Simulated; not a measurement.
How long does MP2 take for Si24AsH34?

Si24AsH34 has 59 atoms, and is taken here with a charge of −1 and with spin multiplicity 3, which need not be its ground state. A run at the MP2/def2-SVP level (634 basis functions) needed 14 s, on one NVIDIA H100 GPU and 4 threads of an AMD EPYC 7R13 (Zen 3), building on an earlier run.

Neighbour distances: Si–As 2.36 to 2.42 Å, Si–Si 2.34 to 2.38 Å, Si–H 1.50 to 1.51 Å. Single points, computed with an electronic-structure code. Settings: unrestricted; no search from other starts. Each one ran with one NVIDIA H100 GPU and 4 threads of an AMD EPYC 7R13 (Zen 3).

Method      Basis                       Energy (hartree)  Correlation energy (hartree)  Wall time  Notes
PBE-D4      def2-TZVP (1140 functions)  −9200.86678       –                             12 s       density fitting; started from an earlier run
r²SCAN-D4   def2-TZVP (1140 functions)  −9204.06779       –                             14 s       density fitting; started from an earlier run
HF          6-31G (407 functions)       −9186.88317       –                             5.5 s      density fitting
BHLYP-D4    def2-TZVP (1140 functions)  −9204.74457       –                             21 s       density fitting; started from an earlier run
PBE0-D4     def2-TZVP (1140 functions)  −9201.61266       –                             21 s       density fitting; started from an earlier run
r²SCANh-D4  def2-TZVP (1140 functions)  −9204.02763       –                             24 s       density fitting; started from an earlier run
MP2         def2-SVP (634 functions)    −9188.64645       −2.63014                      14 s       129 frozen orbitals; started from an earlier run

No ratio to PBE-D4/def2-TZVP is drawn for the higher levels, because of different settings or a start from an earlier run. The highest filled level lies above zero in at least one run, where the extra charge is then held only by the finite basis.

The MP2/def2-SVP run was launched with:
    dft run in.yaml --threads 4 --pin off --events-out ev --progress --plain --max-ram 46080MiB --backend cuda --devices 0, --max-vram 37GiB

Times are wall-clock times, each measured once on a host shared with other jobs, which makes it rough. Other jobs may have used the GPU too. The times of the program are those of a development build of December 2026. The results hold for the settings shown, and need not be converged.
